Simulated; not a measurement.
# Li4Fe5SbO12 at 2 levels of theory: results, times and hardware

The system is a periodic cell of composition Li4Fe5SbO12. A run at the r²SCAN level (22 atoms, 8×8×4 k mesh) finished in 18 min, on 2 threads of an Arm Neoverse V2.

Cell: 22 atoms, space group C2/m, edges of 5.199, 5.199 and 10.419 Å, angles of 92.1°, 92.1° and 120.2°, 11.04 Å³ per atom. Single points with forces, stress, populations and field gradients, run with an electronic-structure code. Settings: an 8×8×4 k mesh; spin-polarised. Each run used 2 threads of an Arm Neoverse V2.

| Method | Basis | Gap (eV) | Pressure (GPa) | Largest force (eV/Å) | Net moment (μB) | Wall time | Notes |
| --- | --- | --- | --- | --- | --- | --- | --- |
| PBE | PAW, 420 eV | none | −3.1 | 0.630 | 4.89 | 18 min |  |
| r²SCAN | PAW, 500 eV | none | 0.3 | – | 24.83 | 18 min | also fields on a grid |

No ratio is drawn from the two times, since the runs differ in settings. The forces show that the atoms are well away from equilibrium.

The r²SCAN run was launched with `dft run input.yaml --threads 2 --pin off --max-ram 5120MiB --backend cpu --events-out ev --progress --plain --runs-dir out`.

Each time is the wall time of a single run on a shared host, where other jobs can slow it. The program was a development build of December 2026, and later builds may differ in speed. With spin, its times can include a search for a lower state. Some runs may not have reached the lowest state. The results hold for the settings shown, and need not be converged.
